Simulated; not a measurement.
The cost of calculations on B8N8

B8N8 has 16 atoms, and is taken here with a charge of −1 and with spin multiplicity 2. A run at the PBE0-D4/def2-TZVP level (496 basis functions) needed 7.0 s, on one NVIDIA H100 GPU and 2 threads of an AMD EPYC 7R13 (Zen 3).

Neighbour distances: B–N 1.30 to 1.55 Å, B–B 1.83 to 1.88 Å. Single points, computed with an electronic-structure code. Settings: def2-TZVP (496 functions); unrestricted; no search from other starts; density fitting. Each run used one NVIDIA H100 GPU and 2 threads of an AMD EPYC 7R13 (Zen 3).

Method   Energy (hartree)  Wall time  Notes
PBE-D4   −636.61407        6.0 s      started from an earlier run
PBE0-D4  −636.63796        7.0 s
ωB97M-V  −637.22872        12 s       started from an earlier run

No ratio to PBE-D4 is drawn for PBE0-D4 or ωB97M-V, because of different settings or a start from an earlier run. The highest filled level lies above zero in at least one run, where the extra charge is then held only by the finite basis.

The PBE0-D4 run was launched with:
    dft run in.yaml --threads 2 --pin off --events-out ev --progress --plain --max-ram 20480MiB --backend cuda --devices 0, --max-vram 18GiB

Each time is the wall time of a single run on a shared host, where other jobs can slow it. Other jobs may have used the GPU too. The program was a development build of December 2026, and later builds may differ in speed. Results belong to these settings; their convergence is not shown here.
